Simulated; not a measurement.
Timings for C2H6AlNO3: RPBE and PBE0

C2H6AlNO3 (SMILES CC#[N+][Al-]([OH])([OH])[OH]) has 13 atoms, and is taken here as neutral and with spin multiplicity 3, which need not be its ground state. A run at the PBE0/def2-SVPD level (201 basis functions) finished in 3.5 min, on 2 threads of an Arm Neoverse V2. Every run below took under five minutes.

Neighbour distances include: Al–O 1.72 Å, Al–N 2.03 Å, C–N 1.15 Å, C–C 1.45 Å. Single point, computed with an electronic-structure code. Settings: def2-SVPD (201 functions); unrestricted. PBE0 took 3.5 min on 2 threads of an Arm Neoverse V2. Result: energy −601.79572 hartree.

Another geometry was used too. Neighbour distances include: Al–O 1.72 Å, Al–N 2.02 Å, C–N 1.14 Å, C–C 1.44 Å. Single point, computed with an electronic-structure code. Settings: aug-pcseg-2 (464 functions); restricted open-shell; scalar-relativistic. RPBE took 4.5 min on 4 threads of an Intel Xeon 6975P-C (Granite Rapids). Result: energy −603.40054 hartree.

The PBE0/def2-SVPD run was launched with:
    dft run input.yaml --threads 2 --pin off --max-ram 6090MiB --events-out events.jsonl --progress --plain --runs-dir runs

Each time is the wall time of a single run on a shared host, where other jobs can slow it. The times of the program are those of a development build of December 2026. Unless noted, its times include a search for a lower state from other starts. The results hold for the settings shown, and need not be converged.
